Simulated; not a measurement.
# Ga3H: results and run times by method

Ga3H has 4 atoms, and is taken here as neutral and with spin multiplicity 3, which need not be its ground state. A run at the CCSDT(Q)/cc-pVTZ level (143 basis functions) needed 42 s, on one NVIDIA H100 GPU and 2 threads of an AMD EPYC 7R13 (Zen 3). Every run below took under a minute.

Neighbour distances: Ga–Ga 2.48 to 2.82 Å, Ga–H 1.60 Å. Single points, computed with an electronic-structure code. Settings: cc-pVTZ (143 functions); unrestricted.

| Method | Energy (hartree) | Correlation energy (hartree) | Wall time | Hardware | Notes |
| --- | --- | --- | --- | --- | --- |
| PBE | −5774.36849 | – | 3.3 s | 1 × NVIDIA H100 + 2 threads, AMD EPYC 7R13 (Zen 3) |  |
| r²SCAN | −5775.19886 | – | 10 s | 1 × NVIDIA H100 + 2 threads, AMD EPYC 7R13 (Zen 3) |  |
| HF | −5770.41132 | – | 41 s | 1 thread, AMD EPYC 7R13 (Zen 3) |  |
| B3LYP | −5775.39361 | – | 2.1 s | 1 × NVIDIA H100 + 2 threads, AMD EPYC 7R13 (Zen 3) |  |
| PBE0 | −5774.47812 | – | 4.6 s | 1 × NVIDIA H100 + 2 threads, AMD EPYC 7R13 (Zen 3) |  |
| ωB97M-V | −5774.91663 | – | 5.5 s | 1 × NVIDIA H100 + 2 threads, AMD EPYC 7R13 (Zen 3) |  |
| B2PLYP | −5773.99251 | – | 3.8 s | 1 × NVIDIA H100 + 2 threads, AMD EPYC 7R13 (Zen 3) | 42 frozen orbitals |
| RPA@PBE | −5770.71444 | −0.36806 | 16 s | 1 × NVIDIA H100 + 2 threads, AMD EPYC 7R13 (Zen 3) | 42 frozen orbitals |
| CCSD(T) | −5770.62557 | −0.21425 | 25 s | 1 × NVIDIA H100 + 2 threads, AMD EPYC 7R13 (Zen 3) | 42 frozen orbitals |
| CCSDT(Q) | −5770.62886 | −0.21754 | 42 s | 1 × NVIDIA H100 + 2 threads, AMD EPYC 7R13 (Zen 3) | 42 frozen orbitals |

No ratio to PBE is drawn for the higher levels, because of searches for a lower state. CCSDT(Q) lies 3.29 millihartree below CCSD(T).

The CCSDT(Q) run was launched with `dft run in.yaml --threads 2 --pin off --events-out ev --progress --plain --max-ram 16896MiB --backend cuda --devices 0, --max-vram 18GiB`.

Each time is the wall time of a single run on a shared host, where other jobs can slow it. Other jobs may have used the GPU too. The program was a development build of December 2026, and later builds may differ in speed. Unless noted, its times include a search for a lower state from other starts. The results hold for the settings shown, and need not be converged.
